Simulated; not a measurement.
# CH4OSi at 2 levels of theory: results, times and hardware

CH4OSi (SMILES C[SiH]=O) has 7 atoms, and is taken here as neutral and with spin multiplicity 3, which need not be its ground state. A run at the PBE0/def2-TZVPD level (156 basis functions) needed 8.1 s, on 1 thread of an Intel Xeon 6975P-C (Granite Rapids).

Neighbour distances: Si–O 1.53 Å, Si–C 1.85 Å, Si–H 1.49 Å, C–H 1.09 to 1.10 Å. Single point, run with an electronic-structure code. Settings: def2-TZVPD (156 functions); unrestricted. PBE0 took 8.1 s on 1 thread of an Intel Xeon 6975P-C (Granite Rapids). Result: energy −404.89729 hartree.

Another geometry was used too. Neighbour distances: Si–O 1.51 Å, Si–C 1.89 Å, Si–H 1.46 Å, C–H 1.09 Å. Single point, run with an electronic-structure code. Settings: def2-SVP (66 functions); unrestricted; no search from other starts. r²SCAN-D4 took 1.4 s on 1 thread of an Intel Xeon 6975P-C (Granite Rapids). Result: energy −404.80857 hartree.

The PBE0/def2-TZVPD run was launched with `dft run input.yaml --threads 1 --pin off --max-ram 2610MiB --events-out events.jsonl --progress --plain --runs-dir runs`.

Each time is the wall time of a single run on a shared host, where other jobs can slow it. The times of the program are those of a development build of December 2026. Unless noted, its times include a search for a lower state from other starts. The results hold for the settings shown, and need not be converged.
